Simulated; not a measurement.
MgPdAl at 3 levels of theory: results, times and hardware

The system is a crystal of composition MgPdAl. A run at the r²SCAN level (3 atoms, 12×12×16 k mesh) finished in 61 s, on 1 thread of an Intel Xeon 6975P-C (Granite Rapids). Every run below took under five minutes.

Cell: 3 atoms, space group P-6m2, edges of 4.406, 4.406 and 2.997 Å, angles of 90°, 90° and 120°, 16.79 Å³ per atom. Single points with forces, stress, bands on a path, DOS, Bader charges, populations and fields on a grid, computed with an electronic-structure code. Settings: a 12×12×16 k mesh; no spin polarisation. Each one ran with 1 thread of an Intel Xeon 6975P-C (Granite Rapids).

Method  Basis        Gap (eV)  Pressure (GPa)  Wall time
LDA     PAW, 420 eV  none      −6.2            39 s
PBE     PAW, 420 eV  none      0.0             40 s
r²SCAN  PAW, 500 eV  none      −2.3            61 s

No ratio to PBE is drawn for r²SCAN, since the runs differ in settings.

The r²SCAN run was launched with:
    dft run input.yaml --threads 1 --pin off --max-ram 2560MiB --backend cpu --events-out ev --progress --plain --runs-dir out

Each time is the wall time of a single run on a host shared with other jobs, which makes it rough. The program was a development build of December 2026, and later builds may differ in speed. The results hold for the settings shown, and need not be converged.
